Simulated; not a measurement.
# AlN2H: results and run times by method

AlN2H has 4 atoms, and is taken here with a charge of +1 and with spin multiplicity 2. A run at the CCSD(T)/def2-QZVPP level (214 basis functions) finished in 93 s, on 4 threads of an Arm Neoverse V2. Every run below took under five minutes.

Neighbour distances: Al–N 1.88 Å, N–N 1.30 Å, N–H 1.03 Å. Single points, computed with an electronic-structure code.

| Method | Basis | Energy (hartree) | Correlation energy (hartree) | Wall time | Hardware | Notes |
| --- | --- | --- | --- | --- | --- | --- |
| PBE | cc-pVDZ (51 functions) | −351.91065 | – | 16 s | 1 thread, Intel Xeon at 2.5 GHz | unrestricted |
| revPBE | cc-pVDZ (51 functions) | −352.09329 | – | 15 s | 1 thread, Intel Xeon at 2.5 GHz | unrestricted |
| r²SCAN | cc-pVDZ (51 functions) | −352.07251 | – | 31 s | 1 thread, Intel Xeon at 2.5 GHz | unrestricted; also forces |
| HF | cc-pVDZ (51 functions) | −351.08674 | – | 18 s | 1 thread, Intel Xeon at 2.5 GHz | unrestricted |
| B3LYP | cc-pVDZ (51 functions) | −352.18570 | – | 8.0 s | 1 thread, Intel Xeon at 2.5 GHz | unrestricted |
| BHLYP | cc-pVDZ (51 functions) | −352.10536 | – | 9.0 s | 1 thread, Intel Xeon at 2.5 GHz | unrestricted |
| PBE0 | cc-pVDZ (51 functions) | −351.92356 | – | 9.5 s | 1 thread, Intel Xeon at 2.5 GHz | unrestricted; also forces |
| B2PLYP | cc-pVDZ (51 functions) | −351.94957 | – | 15 s | 1 thread, Intel Xeon at 2.5 GHz | 7 frozen orbitals; unrestricted |
| MP2 | 6-31G* (51 functions) | −351.38163 | −0.33902 | 9.0 s | 1 thread, Intel Xeon at 2.5 GHz | 7 frozen orbitals; restricted open-shell; also forces |
| RPA@PBE | cc-pVDZ (51 functions) | −351.60686 | −0.57341 | 21 s | 1 thread, Intel Xeon at 2.5 GHz | 7 frozen orbitals; unrestricted |
| CCSD(T) | def2-TZVPP (118 functions) | −351.56286 | −0.43731 | 43 s | 1 × NVIDIA H100 + 2 threads, AMD EPYC 7R13 (Zen 3) | 7 frozen orbitals; unrestricted |
| CCSD(T) | def2-QZVPP (214 functions) | −351.59861 | −0.46185 | 93 s | 4 threads, Arm Neoverse V2 | 7 frozen orbitals; unrestricted |
| CCSDT | STO-3G (20 functions) | −347.06874 | −0.19643 | 18 s | 1 thread, Intel Xeon at 2.5 GHz | no frozen orbitals; restricted open-shell; density fitting |
| CCSDT(Q) | cc-pVDZ (51 functions) | −351.45787 | −0.37113 | 3.5 min | 1 thread, Intel Xeon at 2.5 GHz | 7 frozen orbitals; unrestricted |

No ratio to PBE/cc-pVDZ is drawn for the higher levels, because of different hardware or settings or searches for a lower state. ⟨S²⟩ of the unrestricted determinant reaches 1.30, against 0.75 for a pure spin state. The T1 diagnostic reaches 0.081, so coupled cluster is less dependable here than usual. A busy host probably lengthened the run of HF/cc-pVDZ.

The CCSD(T)/def2-QZVPP run was launched with `dft run in.yaml --threads 4 --pin off --events-out ev --progress --plain --max-ram 9574MiB`.

Times are wall-clock times, each measured once on a host shared with other jobs, which makes it rough. Other jobs may have used the GPU too. The program was a development build of December 2026, and later builds may differ in speed. Unless noted, its times include a search for a lower state from other starts. Results belong to these settings; their convergence is not shown here.
